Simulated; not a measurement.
The cost of calculations on Ga4H7

Ga4H7 has 11 atoms, and is taken here as neutral and with spin multiplicity 2. A run at the MP2/def2-TZVP level (234 basis functions) finished in 11 s, on 4 threads of an Arm Neoverse V2, building on an earlier run. Every run below took under a minute.

Neighbour distances: Ga–Ga 2.54 to 2.85 Å, Ga–H 1.55 to 1.77 Å. Single points, computed with an electronic-structure code. Settings: def2-TZVP (234 functions); unrestricted; no search from other starts; started from an earlier run. Each one ran with 4 threads of an Arm Neoverse V2.

Method     Energy (hartree)  Correlation energy (hartree)  Dipole (D)  Wall time  Notes
PBE-D4     −7702.41469       –                             0.53        7.0 s      also forces
revPBE-D4  −7703.04862       –                             –           6.0 s
r²SCAN-D4  −7703.54213       –                             –           15 s
PBE0-D4    −7702.57192       –                             –           14 s
MP2        −7697.92646       −0.93913                      –           11 s       36 frozen orbitals

No ratio to PBE-D4 is drawn for r²SCAN-D4, PBE0-D4 or MP2, since the runs differ in settings.

The MP2 run was launched with:
    dft run in.yaml --threads 4 --pin off --events-out ev --progress --plain --max-ram 4787MiB

Times are wall-clock times, each measured once on a shared host, where other jobs can slow it. The times of the program are those of a development build of December 2026. Results belong to these settings; their convergence is not shown here.
